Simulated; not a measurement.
# What r²SCAN and CCSD(T) cost for C4H6N2O

C4H6N2O (SMILES COc1ncc[nH]1) has 13 atoms, and is taken here as neutral and with spin multiplicity 1. A run at the CCSD(T)/def2-SVP level (128 basis functions) finished in 25 s, on 2 threads of an Intel Xeon at 2.7 GHz.

Neighbour distances include: C–O 1.33 to 1.41 Å, C–N 1.30 to 1.38 Å, C–C 1.37 Å, N–H 1.01 Å. Single points, run with an electronic-structure code. Hardware for each run: 2 threads of an Intel Xeon at 2.7 GHz.

| Method | Basis | Energy (hartree) | Correlation energy (hartree) | Wall time | Notes |
| --- | --- | --- | --- | --- | --- |
| MP2 | def2-TZVPP (301 functions) | −340.11882 | −1.27663 | 11 s | 7 frozen orbitals |
| CCSD(T) | def2-SVP (128 functions) | −339.56795 | −1.11226 | 25 s | 7 frozen orbitals |

No ratio is drawn from the two times, since the runs differ in settings.

Another geometry was used too. Neighbour distances include: C–O 1.34 to 1.42 Å, C–N 1.30 to 1.38 Å, C–C 1.36 Å, N–H 1.01 Å. Single point, run with an electronic-structure code. Settings: def2-SVP (128 functions); no search from other starts. r²SCAN-D4 took 3.6 s on 2 threads of an Intel Xeon at 2.7 GHz. Result: energy −340.31172 hartree, HOMO–LUMO gap 5.57 eV.

The CCSD(T)/def2-SVP run was launched with `dft run input.yaml --threads 2 --pin off --max-ram 4350MiB --events-out events.jsonl --progress --plain --runs-dir runs`.

Times are wall-clock times, each measured once on a shared host, where other jobs can slow it. The times of the program are those of a development build of December 2026. Unless noted, its times include a search for a lower state from other starts. Results belong to these settings; their convergence is not shown here.
